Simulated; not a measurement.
# The cost of calculations on CHBeFO

CHBeFO has 5 atoms, and is taken here as neutral and with spin multiplicity 1. A run at the r²SCAN-D4/def2-SVP level (56 basis functions) took 1.1 s, on 1 thread of an Arm Neoverse V2. Every run below took under ten seconds.

Neighbour distances include: C–O 1.13 Å, Be–F 1.40 Å, Be–O 1.89 Å, Be–C 1.99 Å. Single points, run with an electronic-structure code. Each one ran with 1 thread of an Arm Neoverse V2.

| Method | Basis | Energy (hartree) | Wall time | Notes |
| --- | --- | --- | --- | --- |
| r²SCAN-D4 | def2-SVP (56 functions) | −228.22798 | 1.1 s | no search from other starts |
| HF | STO-3G (21 functions) | −224.31366 | 0.64 s |  |

No cost ratio is given, since the runs differ in settings.

The r²SCAN-D4/def2-SVP run was launched with `dft run input.yaml --threads 1 --pin off --max-ram 2610MiB --events-out events.jsonl --progress --plain --runs-dir runs`.

Times are wall-clock times, each measured once on a host shared with other jobs, which makes it rough. The program was a development build of December 2026, and later builds may differ in speed. Unless noted, its times include a search for a lower state from other starts. Results belong to these settings; their convergence is not shown here.
